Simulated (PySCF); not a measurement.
# The cost of calculations on ZrN3H7

ZrN3H7 has 11 atoms, and is taken here as neutral and with spin multiplicity 1. A run at the CCSD(T)/def2-TZVP level (175 basis functions) took 11 min in PySCF, on 2 threads of an Intel Xeon Platinum 8259CL (Cascade Lake).

Neighbour distances: Zr–N 2.03 Å, Zr–H 1.88 Å, N–H 1.01 Å. Single points, run with PySCF 2.14.0. Settings: density fitting; core potential. Each one ran with 2 threads of an Intel Xeon Platinum 8259CL (Cascade Lake).

| Method | Basis | Energy (hartree) | Correlation energy (hartree) | HOMO–LUMO gap (eV) | Dipole (D) | Wall time | Notes |
| --- | --- | --- | --- | --- | --- | --- | --- |
| PBE-D4 | def2-TZVPP (247 functions) | −215.52081 | – | 4.67 | 2.42 | 33 s |  |
| SVWN5 | def2-TZVPP (247 functions) | −214.21478 | – | 4.52 | 2.41 | 22 s |  |
| r²SCAN-D4 | def2-TZVPP (247 functions) | −215.63734 | – | 5.21 | 2.41 | 49 s |  |
| B3LYP-D4 | def2-TZVPP (247 functions) | −215.74602 | – | 6.47 | 2.35 | 21 s |  |
| PBE0-D4 | def2-TZVPP (247 functions) | −215.50088 | – | 6.92 | 2.34 | 21 s |  |
| ωB97M-V | def2-TZVPP (247 functions) | −215.54359 | – | 10.37 | 2.34 | 1.9 min |  |
| B2PLYP | def2-TZVPP (247 functions) | −215.48728 | – | – | – | 23 s | 3 frozen orbitals |
| MP2 | def2-TZVPP (247 functions) | −215.15002 | −1.01377 | – | – | 9.0 s | 3 frozen orbitals |
| CCSD(T) | def2-TZVP (175 functions) | −215.14649 | −1.01978 | – | – | 11 min | 3 frozen orbitals |

With matching settings and hardware, ωB97M-V/def2-TZVPP took about 3.5 times as long as PBE-D4/def2-TZVPP, B2PLYP/def2-TZVPP about 0.70 times and MP2/def2-TZVPP about 0.28 times. A ratio under one can come from fewer iterations or a quieter host. No ratio to PBE-D4/def2-TZVPP is drawn for CCSD(T)/def2-TZVP, since the runs differ in settings.

The CCSD(T)/def2-TZVP run was launched with `python input.py`.

Times are wall-clock times, each measured once on a shared host, where other jobs can slow it. Results belong to these settings; their convergence is not shown here.
